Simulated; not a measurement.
# The cost of calculations on C3H7ClSi

C3H7ClSi (SMILES ClC[SiH]1CC1) has 12 atoms, and is taken here as neutral and with spin multiplicity 1. A run at the CCSD(T)/def2-TZVPP level (275 basis functions) needed 49 s, on 4 threads of an AMD EPYC 9R45 (Zen 5). Every run below took under a minute.

Neighbour distances include: C–Cl 1.79 Å, Si–C 1.84 to 1.87 Å, C–C 1.55 Å, Si–H 1.48 Å. Single points, run with an electronic-structure code. Each one ran with 4 threads of an AMD EPYC 9R45 (Zen 5).

| Method | Basis | Energy (hartree) | Correlation energy (hartree) | HOMO–LUMO gap (eV) | Dipole (D) | Wall time | Notes |
| --- | --- | --- | --- | --- | --- | --- | --- |
| LDA | def2-TZVPP (275 functions) | −864.48932 | – | 4.92 | – | 0.60 s |  |
| BLYP-D4 | def2-TZVPP (275 functions) | −868.20136 | – | 4.95 | – | 0.85 s |  |
| B97M-V | def2-TZVPP (275 functions) | −868.06961 | – | 5.47 | – | 2.9 s |  |
| r²SCAN-D4 | def2-TZVPP (275 functions) | −868.12972 | – | 5.47 | 1.75 | 1.8 s | also forces |
| HSE06-D4 | def2-TZVPP (275 functions) | −867.82555 | – | 6.31 | – | 1.4 s |  |
| PBE0-D4 | def2-TZVPP (275 functions) | −867.84788 | – | 7.09 | – | 1.3 s |  |
| r²SCANh-D4 | def2-TZVPP (275 functions) | −868.12275 | – | 6.25 | – | 1.9 s |  |
| PBE-QIDH | def2-TZVPP (275 functions) | −867.65289 | – | – | – | 2.2 s | 13 frozen orbitals |
| MP2 | def2-QZVPP (521 functions) | −867.04954 | −0.88563 | – | – | 9.0 s | 13 frozen orbitals |
| RPA@PBE | def2-TZVPP (275 functions) | −867.47729 | −1.39531 | – | – | 2.0 s | 13 frozen orbitals |
| CCSD(T) | def2-TZVPP (275 functions) | −867.05685 | −0.92013 | – | – | 49 s | 13 frozen orbitals |

On like hardware and at like settings, PBE-QIDH/def2-TZVPP took about 0.78 times as long as B97M-V/def2-TZVPP, RPA@PBE/def2-TZVPP about 0.69 times and CCSD(T)/def2-TZVPP about 17 times. A ratio under one can come from fewer iterations or a quieter host. No ratio to B97M-V/def2-TZVPP is drawn for MP2/def2-QZVPP, since the runs differ in settings.

The CCSD(T)/def2-TZVPP run was launched with `dft run in.yaml --threads 4 --pin off --events-out ev --progress --plain --max-ram 10444MiB`.

Each time is the wall time of a single run on a shared host, where other jobs can slow it. The times of the program are those of a development build of December 2026. Unless noted, its times include a search for a lower state from other starts. The results hold for the settings shown, and need not be converged.
